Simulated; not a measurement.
# In5P4Cl3 at 10 levels of theory: results, times and hardware

In5P4Cl3 has 12 atoms, and is taken here as neutral and with spin multiplicity 1. A run at the CCSD(T)/def2-SVP level (256 basis functions) finished in 14 s, on one NVIDIA H100 GPU and 2 threads of an AMD EPYC 7R13 (Zen 3), building on an earlier run. Every run below took under a minute.

Neighbour distances: In–In 3.25 to 3.46 Å, In–Cl 2.37 to 2.39 Å, In–P 2.37 to 2.65 Å. Single points, run with an electronic-structure code. Settings: no search from other starts.

| Method | Basis | Energy (hartree) | Correlation energy (hartree) | HOMO–LUMO gap (eV) | Dipole (D) | Wall time | Hardware | Notes |
| --- | --- | --- | --- | --- | --- | --- | --- | --- |
| PBE-D4 | def2-TZVP (509 functions) | −3696.02109 | – | 1.70 | 7.96 | 4.4 s | 1 × NVIDIA H100 + 2 threads, AMD EPYC 7R13 (Zen 3) | density fitting; core potential; started from an earlier run; also forces |
| revPBE-D4 | def2-TZVP (509 functions) | −3696.94087 | – | 1.74 | – | 4.3 s | 1 × NVIDIA H100 + 2 threads, AMD EPYC 7R13 (Zen 3) | density fitting; core potential; started from an earlier run |
| r²SCAN-D4 | def2-TZVP (509 functions) | −3697.32808 | – | 1.97 | – | 4.5 s | 1 × NVIDIA H100 + 2 threads, AMD EPYC 7R13 (Zen 3) | density fitting; core potential; started from an earlier run |
| HF | STO-3G (198 functions) | −31126.30349 | – | 7.50 | – | 27 s | 2 threads, AMD EPYC 7R13 (Zen 3) |  |
| BHLYP-D4 | def2-TZVP (509 functions) | −3696.76479 | – | 4.50 | – | 5.5 s | 1 × NVIDIA H100 + 2 threads, AMD EPYC 7R13 (Zen 3) | density fitting; core potential; started from an earlier run |
| PBE0-D4 | def2-TZVP (509 functions) | −3696.21307 | – | 3.11 | 8.78 | 7.5 s | 1 × NVIDIA H100 + 2 threads, AMD EPYC 7R13 (Zen 3) | density fitting; core potential; started from an earlier run; also forces |
| ωB97X-V | def2-TZVP (509 functions) | −3696.57739 | – | 6.75 | – | 6.5 s | 1 × NVIDIA H100 + 2 threads, AMD EPYC 7R13 (Zen 3) | density fitting; core potential; started from an earlier run |
| MP2 | def2-TZVP (509 functions) | −3690.46396 | −2.56194 | – | – | 7.0 s | 1 × NVIDIA H100 + 2 threads, AMD EPYC 7R13 (Zen 3) | 55 frozen orbitals; core potential; started from an earlier run |
| RPA@PBE | def2-TZVP (509 functions) | −3691.46992 | −3.77519 | – | – | 7.5 s | 1 × NVIDIA H100 + 2 threads, AMD EPYC 7R13 (Zen 3) | 55 frozen orbitals; core potential; started from an earlier run |
| CCSD(T) | def2-SVP (256 functions) | −3688.35188 | −1.41488 | – | – | 14 s | 1 × NVIDIA H100 + 2 threads, AMD EPYC 7R13 (Zen 3) | 55 frozen orbitals; core potential; started from an earlier run |

No ratio to PBE-D4/def2-TZVP is drawn for the higher levels, because of different settings or a start from an earlier run.

The CCSD(T)/def2-SVP run was launched with `dft run in.yaml --threads 2 --pin off --events-out ev --progress --plain --max-ram 22528MiB --backend cuda --devices 0, --max-vram 18GiB`.

Each time is the wall time of a single run on a shared host, where other jobs can slow it. Other jobs may have used the GPU too. The times of the program are those of a development build of December 2026. Results belong to these settings; their convergence is not shown here.
